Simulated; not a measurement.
# The cost of calculations on Sc2RuCu

The system is a crystal of composition Sc2RuCu. A relaxation of cell and atoms at the r²SCAN level (4 atoms, 12×12×12 k mesh) finished in 1.7 min, on 1 thread of an Arm Neoverse V1.

Starting cell: 4 atoms, space group Fm-3m, edges of 4.545 Å, angles of 60°, 16.60 Å³ per atom. Relaxations of cell and atoms, run with an electronic-structure code. Settings: a 12×12×12 k mesh; no spin polarisation.

| Method | Basis | Relaxed volume (Å³/atom) | Gap (eV) | Wall time | Hardware |
| --- | --- | --- | --- | --- | --- |
| PBE | PAW, 420 eV | 16.83 | none | 14 s | 1 thread, AMD EPYC 9R45 (Zen 5) |
| r²SCAN | PAW, 500 eV | 16.53 | none | 1.7 min | 1 thread, Arm Neoverse V1 |

No cost ratio is given, since the runs differ in hardware and settings.

The r²SCAN run was launched with `dft run input.yaml --threads 1 --pin off --max-ram 2560MiB --backend cpu --events-out ev --progress --plain --runs-dir out`.

Each time is the wall time of a single run on a host shared with other jobs, which makes it rough. The program was a development build of December 2026, and later builds may differ in speed. The results hold for the settings shown, and need not be converged.
